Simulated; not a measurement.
# How long does PBE0 take for CH5NZn?

CH5NZn has 8 atoms, and is taken here as neutral and with spin multiplicity 3, which need not be its ground state. A run at the PBE0-D4/def2-TZVP level (140 basis functions) took 7.0 s, on 4 threads of an Intel Xeon at 2.5 GHz.

Neighbour distances: Zn–N 1.82 Å, Zn–C 1.92 Å, N–H 1.01 Å, C–H 1.09 Å. Single points, computed with an electronic-structure code. Settings: def2-TZVP (140 functions); unrestricted; no search from other starts. Hardware for each run: 4 threads of an Intel Xeon at 2.5 GHz.
- PBE-D4 (started from an earlier run): 3.7 s; energy −1874.74053 hartree
- r²SCAN-D4 (started from an earlier run): 6.0 s; energy −1875.06107 hartree
- PBE0-D4: 7.0 s; energy −1874.76536 hartree

No ratio to PBE-D4 is drawn for r²SCAN-D4 or PBE0-D4, because of different settings or a start from an earlier run.

The PBE0-D4 run was launched with `dft run in.yaml --threads 4 --pin off --events-out ev --progress --plain --max-ram 3916MiB`.

Times are wall-clock times, each measured once on a shared host, where other jobs can slow it. The program was a development build of December 2026, and later builds may differ in speed. The results hold for the settings shown, and need not be converged.
